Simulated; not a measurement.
The cost of calculations on SiNH5

SiNH5 has 7 atoms, and is taken here as neutral and with spin multiplicity 3, which need not be its ground state. A run at the CCSDT(Q)/cc-pVDZ level (57 basis functions) took 4.4 s, on one NVIDIA H100 GPU and 2 threads of an AMD EPYC 7R13 (Zen 3).

Neighbour distances: Si–H 1.48 Å, N–H 1.04 Å. No bond of normal length joins SiH3, H and NH, which come within 1.45 Å. The geometry need not be a minimum. Single points, computed with an electronic-structure code. Settings: cc-pVDZ (57 functions).

Method          Energy (hartree)  Correlation energy (hartree)  Wall time  Hardware                                            Notes
PBE             −346.85256        –                             1.2 s      1 thread, AMD EPYC 7R13 (Zen 3)                     unrestricted
r²SCAN          −347.02297        –                             2.2 s      1 thread, AMD EPYC 7R13 (Zen 3)                     unrestricted
HF              −346.16172        –                             0.43 s     1 thread, AMD EPYC 7R13 (Zen 3)                     unrestricted
B3LYP           −347.10758        –                             1.7 s      1 thread, AMD EPYC 7R13 (Zen 3)                     unrestricted
PBE0            −346.88924        –                             2.1 s      1 thread, AMD EPYC 7R13 (Zen 3)                     unrestricted
ωB97M-V         −347.00862        –                             5.5 s      1 thread, AMD EPYC 7R13 (Zen 3)                     unrestricted
B2PLYP          −346.88578        –                             2.0 s      1 thread, AMD EPYC 7R13 (Zen 3)                     6 frozen orbitals; unrestricted
RPA@PBE         −346.61894        −0.48874                      1.4 s      1 thread, AMD EPYC 7R13 (Zen 3)                     6 frozen orbitals; unrestricted
SC-NEVPT2(4,4)  −346.40322        –                             1.8 s      1 thread, AMD EPYC 7R13 (Zen 3)                     frozen core; restricted open-shell
CCSD(T)         −346.45586        −0.29413                      3.2 s      1 thread, AMD EPYC 7R13 (Zen 3)                     6 frozen orbitals; unrestricted
CCSDT(Q)        −346.45753        −0.29580                      4.4 s      1 × NVIDIA H100 + 2 threads, AMD EPYC 7R13 (Zen 3)  6 frozen orbitals; unrestricted

No ratio to PBE is drawn for the higher levels, because of different hardware or settings or searches for a lower state. CCSDT(Q) lies 1.67 millihartree below CCSD(T). A busy host probably lengthened the run of PBE0.

The CCSDT(Q) run was launched with:
    dft run in.yaml --threads 2 --pin off --events-out ev --progress --plain --max-ram 16896MiB --backend cuda --devices 0, --max-vram 18GiB

Each time is the wall time of a single run on a host shared with other jobs, which makes it rough. Other jobs may have used the GPU too. The times of the program are those of a development build of December 2026. Unless noted, its times include a search for a lower state from other starts. Results belong to these settings; their convergence is not shown here.
